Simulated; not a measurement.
# AlH2O: results and run times by method

AlH2O has 4 atoms, and is taken here with a charge of −1 and with spin multiplicity 1. A run at the CCSD(T)/def2-TZVPP level (101 basis functions) finished in 3.6 s, on 1 thread of an Arm Neoverse V2. Every run below took under ten seconds.

Neighbour distances: Al–O 1.65 Å, Al–H 1.64 Å. Single points, run with an electronic-structure code. Settings: def2-TZVPP (101 functions). Hardware for each run: 1 thread of an Arm Neoverse V2.

| Method | Energy (hartree) | Correlation energy (hartree) | Wall time | Notes |
| --- | --- | --- | --- | --- |
| PBE | −318.71659 | – | 0.87 s |  |
| SVWN5 | −317.33505 | – | 0.56 s |  |
| r²SCAN | −318.86940 | – | 2.2 s |  |
| HF | −317.99134 | – | 0.44 s |  |
| B3LYP | −318.96523 | – | 1.1 s |  |
| PBE0-D4 | −318.73324 | – | 1.0 s |  |
| ωB97M-V | −318.88988 | – | 4.2 s |  |
| B2PLYP | −318.77236 | – | 1.8 s | 6 frozen orbitals |
| MP2 | −318.34526 | −0.35391 | 0.62 s | 6 frozen orbitals |
| RPA@PBE | −318.53463 | −0.57608 | 1.8 s | 6 frozen orbitals |
| CCSD(T) | −318.36809 | −0.37674 | 3.6 s | 6 frozen orbitals |

On like hardware and at like settings, ωB97M-V took about 1.9 times as long as r²SCAN, B2PLYP about 0.81 times and RPA@PBE about 0.78 times. A ratio under one can come from fewer iterations or a quieter host. No ratio to r²SCAN is drawn for MP2 or CCSD(T), since the runs differ in settings. MP2 gives 94 % of the correlation energy of CCSD(T).

The CCSD(T) run was launched with `dft run molecule.yaml --threads 1 --pin off --max-ram 3480MiB --events-out events.jsonl --progress --plain --runs-dir runs`.

Times are wall-clock times, each measured once on a host shared with other jobs, which makes it rough. The program was a development build of December 2026, and later builds may differ in speed. Unless noted, its times include a search for a lower state from other starts. Results belong to these settings; their convergence is not shown here.
